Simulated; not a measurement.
# The cost of calculations on C4H8BFO

C4H8BFO (SMILES BC1COCC1F) has 15 atoms, and is taken here as neutral and with spin multiplicity 1. A run at the r²SCAN-D4/def2-SVP level (138 basis functions) finished in 6.0 s, on 2 threads of an AMD EPYC (Zen 3). Every run below took under ten seconds.

Neighbour distances include: C–F 1.38 Å, C–O 1.41 Å, C–C 1.54 Å, B–C 1.57 Å. Single points, run with an electronic-structure code. Hardware for each run: 2 threads of an AMD EPYC (Zen 3).

| Method | Basis | Energy (hartree) | HOMO–LUMO gap (eV) | Wall time | Notes |
| --- | --- | --- | --- | --- | --- |
| r²SCAN-D4 | def2-SVP (138 functions) | −356.64462 | 3.96 | 6.0 s | no search from other starts |
| HF | STO-3G (43 functions) | −350.53912 | – | 0.71 s |  |

No cost ratio is given, since the runs differ in settings.

The r²SCAN-D4/def2-SVP run was launched with `dft run input.yaml --threads 2 --pin off --max-ram 5220MiB --events-out events.jsonl --progress --plain --runs-dir runs`.

Times are wall-clock times, each measured once on a shared host, where other jobs can slow it. The program was a development build of December 2026, and later builds may differ in speed. Unless noted, its times include a search for a lower state from other starts. Results belong to these settings; their convergence is not shown here.
